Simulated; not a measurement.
# How long does CCSD(T) take for K2I?

K2I has 3 atoms, and is taken here with a charge of −1 and with spin multiplicity 1. A run at the CCSD(T)/def2-TZVPD level (131 basis functions) took 29 s, on 4 threads of an Arm Neoverse V1, building on an earlier run. Every run below took under a minute.

Neighbour distances: K–I 3.29 Å, K–K 4.08 Å. Single points, run with an electronic-structure code. Settings: def2-TZVPD (131 functions); core potential. Each one ran with 4 threads of an Arm Neoverse V1.

| Method | Energy (hartree) | Correlation energy (hartree) | HOMO–LUMO gap (eV) | Wall time | Notes |
| --- | --- | --- | --- | --- | --- |
| PBE-D4 | −1497.22943 | – | 0.40 | 1.5 s | no search from other starts; started from an earlier run |
| r²SCAN-D4 | −1497.71590 | – | 0.42 | 3.9 s | no search from other starts; started from an earlier run |
| PBE0-D4 | −1497.35011 | – | 0.96 | 6.0 s |  |
| CCSD(T) | −1495.94207 | −0.86216 | – | 29 s | 14 frozen orbitals; no search from other starts; started from an earlier run |

No ratio to PBE-D4 is drawn for r²SCAN-D4, PBE0-D4 or CCSD(T), because of different settings or a start from an earlier run. The highest filled level lies above zero in at least one run, where the extra charge is then held only by the finite basis.

The CCSD(T) run was launched with `dft run in.yaml --threads 4 --pin off --events-out ev --progress --plain --max-ram 3916MiB`.

Each time is the wall time of a single run on a shared host, where other jobs can slow it. The times of the program are those of a development build of December 2026. Unless noted, its times include a search for a lower state from other starts. The results hold for the settings shown, and need not be converged.
